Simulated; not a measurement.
# How long does HSE06 take for In4SbAs3?

The system is a periodic cell of composition In4SbAs3. A run at the HSE06 level (64 atoms, 1×1×1 shifted k mesh) took 84 s, on one NVIDIA GB300 GPU and 8 threads of an Arm Neoverse V2. Every run below took under five minutes.

Cell: 64 atoms, space group P1, edges of 12.388 Å, angles of 90°, 29.70 Å³ per atom. Single point with forces, populations and analysis of states, run with an electronic-structure code. Settings: plane waves to 420 eV with PAW; a 1×1×1 shifted k mesh; no spin polarisation; symmetry off. HSE06 took 84 s on one NVIDIA GB300 GPU and 8 threads of an Arm Neoverse V2. Result: largest force 0.023 eV/Å.

At one k point in this cell, the results of HSE06 may be off.

Starting cell: 64 atoms, space group P1, edges of 12.391 Å, angles of 90°, 29.73 Å³ per atom. Relaxation of the atoms and part of the cell, run with an electronic-structure code. Further output: populations. Settings: plane waves to 420 eV with PAW; a 1×1×1 shifted k mesh; no spin polarisation; symmetry off. PBEsol took 12 s on one NVIDIA GB300 GPU and 8 threads of an Arm Neoverse V2. Result: relaxed volume 29.70 Å³/atom, gap 0.87 eV.

The HSE06 run was launched with `dft run in.yaml --threads 8 --pin off --max-ram 118750MiB --runs-dir r --events-out ev --progress --plain --backend cuda --devices 0,`.

Each time is the wall time of a single run on a host shared with other jobs, which makes it rough. Other jobs may have used the GPU too. The program was a development build of December 2026, and later builds may differ in speed. Gaps are read on the k mesh, which can miss the band edges. Results belong to these settings; their convergence is not shown here.
